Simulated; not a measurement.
# C2H7F3GeSi at 3 levels of theory: results, times and hardware

C2H7F3GeSi (SMILES F[CH](F)[GeH]([F])[CH2][SiH3]) has 14 atoms, and is taken here as neutral and with spin multiplicity 1. A run at the CCSD(T)/def2-SVP level (155 basis functions) needed 78 s, on 2 threads of an Intel Xeon at 2.7 GHz. Every run below took under five minutes.

Neighbour distances include: Ge–F 1.76 Å, Ge–C 1.95 to 2.00 Å, Si–C 1.90 Å, C–F 1.36 to 1.37 Å. Single points, computed with an electronic-structure code. Each one ran with 2 threads of an Intel Xeon at 2.7 GHz.
- MP2 (def2-TZVPP, 343 functions; 19 frozen orbitals): 18 s; energy −2744.10478 hartree, correlation energy −1.46855 hartree
- CCSD(T) (def2-SVP, 155 functions; 19 frozen orbitals): 78 s; energy −2743.03625 hartree, correlation energy −1.23649 hartree

No ratio is drawn from the two times, since the runs differ in settings.

Another geometry was used too. Neighbour distances include: Ge–F 1.77 Å, Ge–C 1.97 to 2.02 Å, Si–C 1.91 Å, C–F 1.36 Å. Single point, run with an electronic-structure code. Settings: def2-SVP (155 functions); no search from other starts. r²SCAN-D4 took 3.3 s on 2 threads of an Intel Xeon at 2.7 GHz. Result: energy −2745.62191 hartree.

The CCSD(T)/def2-SVP run was launched with `dft run input.yaml --threads 2 --pin off --max-ram 5220MiB --events-out events.jsonl --progress --plain --runs-dir runs`.

Times are wall-clock times, each measured once on a host shared with other jobs, which makes it rough. The times of the program are those of a development build of December 2026. Unless noted, its times include a search for a lower state from other starts. The results hold for the settings shown, and need not be converged.
